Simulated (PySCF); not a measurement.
# C2H4BrCl at 2 levels of theory: results, times and hardware

The system is C2H4BrCl in a periodic box. A run at the G₀W₀@PBE0 level (8 atoms, 1×1×1 k mesh) finished in 3.0 min in PySCF, on 2 threads of an Arm Neoverse N1, building on an earlier run. Every run below took under five minutes.

Cell: 8 atoms, edges of 12.000 Å, angles of 90°. Single points, computed with PySCF 2.14.0. Settings: Gaussian basis pob-tzvp-rev2 (all-electron); a 1×1×1 k mesh; no spin polarisation; integrals read from an earlier run. Each run used 2 threads of an Arm Neoverse N1.
- RPA@PBE (16 frozen bands; time includes a second solve with a finite-size correction): 2.2 min; correlation energy −3.449 eV/atom
- G₀W₀@PBE0 (16 frozen bands): 3.0 min; gap 11.96 eV

No cost ratio is given, because of a start from an earlier run. The 11.96 eV of G₀W₀@PBE0 is a quasiparticle gap; its starting point has 7.72 eV.

The G₀W₀@PBE0 run was launched with `OMP_NUM_THREADS=2 python -u run.py > log`.

Each time is the wall time of a single run on a shared host, where other jobs can slow it. Gaps lie between the cell's highest filled and lowest empty level on the k mesh. The results hold for the settings shown, and need not be converged.
